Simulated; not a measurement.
What PBE and CCSD(T) cost for C2H9NO2Si

C2H9NO2Si (SMILES CN(C)[SiH](O)O) has 15 atoms, and is taken here as neutral and with spin multiplicity 1. A run at the CCSD(T)/def2-TZVPP level (323 basis functions) needed 16 s, on one NVIDIA H100 GPU and 2 threads of an AMD EPYC 7R13 (Zen 3).

Neighbour distances include: Si–O 1.64 Å, Si–N 1.70 Å, C–N 1.44 Å, Si–H 1.48 Å. Single points, computed with an electronic-structure code. Hardware for each run: one NVIDIA H100 GPU and 2 threads of an AMD EPYC 7R13 (Zen 3).

Method     Basis                       Energy (hartree)  Correlation energy (hartree)  HOMO–LUMO gap (eV)  Dipole (D)  Wall time  Notes
PBE-D4     def2-TZVPP (323 functions)  −576.09394        –                             5.17                0.73        4.7 s      also forces
r²SCAN-D4  def2-TZVPP (323 functions)  −576.40182        –                             6.09                0.74        5.5 s      also forces
B3LYP-D4   def2-TZVPP (323 functions)  −576.62594        –                             6.78                0.70        6.5 s      also forces
PBE0-D4    def2-TZVPP (323 functions)  −576.14181        –                             7.36                –           4.4 s
ωB97X-V    def2-TZVPP (323 functions)  −576.44345        –                             11.64               –           8.5 s
B2PLYP     def2-TZVPP (323 functions)  −576.24465        –                             –                   –           6.5 s      10 frozen orbitals
MP2        def2-QZVPP (625 functions)  −575.62431        −1.25289                      –                   –           6.5 s      10 frozen orbitals
CCSD(T)    def2-TZVPP (323 functions)  −575.60133        −1.25361                      –                   –           16 s       10 frozen orbitals

No ratio to PBE-D4/def2-TZVPP is drawn for the higher levels, because of different settings or a GPU on a shared host.

The CCSD(T)/def2-TZVPP run was launched with:
    dft run in.yaml --threads 2 --pin off --events-out ev --progress --plain --max-ram 22528MiB --backend cuda --devices 0, --max-vram 18GiB

Times are wall-clock times, each measured once on a host shared with other jobs, which makes it rough. Other jobs may have used the GPU too. The program was a development build of December 2026, and later builds may differ in speed. Unless noted, its times include a search for a lower state from other starts. The results hold for the settings shown, and need not be converged.
